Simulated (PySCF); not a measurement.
Timings for C3H9OSi: TPSS, MP2 and more

C3H9OSi (SMILES CC(C)O[SiH2-]) has 14 atoms, and is taken here with a charge of −1 and with spin multiplicity 1. A run at the MP2/def2-SVP level (119 basis functions) finished in 46 s in PySCF, on 1 thread of an Intel Xeon at 2.7 GHz.

Neighbour distances include: Si–O 1.75 Å, C–O 1.35 Å, C–C 1.54 Å, Si–H 1.50 to 1.53 Å. Single points with forces, computed with PySCF 2.14.0. Each run used 1 thread of an Intel Xeon at 2.7 GHz.

Method  Basis                     Energy (hartree)  Correlation energy (hartree)  HOMO–LUMO gap (eV)  Wall time  Notes
TPSS    def2-SVP (119 functions)  −484.27747        –                             3.20                1.8 min
HF      def2-SVP (119 functions)  −482.38203        –                             9.76                17 s
B3LYP   6-31G* (97 functions)     −484.45799        –                             4.75                51 s       Cartesian functions
PBE0    def2-SVP (119 functions)  −483.86897        –                             4.65                76 s
MP2     def2-SVP (119 functions)  −483.10739        −0.72537                      –                   46 s       9 frozen orbitals

On like hardware and at like settings, PBE0/def2-SVP took about 0.70 times as long as TPSS/def2-SVP, and MP2/def2-SVP about 0.43 times. A ratio under one can come from fewer iterations or a quieter host. No ratio to TPSS/def2-SVP is drawn for B3LYP/6-31G*, since the runs differ in settings. The highest filled level lies above zero in at least one run, where the extra charge is then held only by the finite basis.

The MP2/def2-SVP run was launched with:
    OMP_NUM_THREADS=1 python job.py

Times are wall-clock times, each measured once on a shared host, where other jobs can slow it. The results hold for the settings shown, and need not be converged.
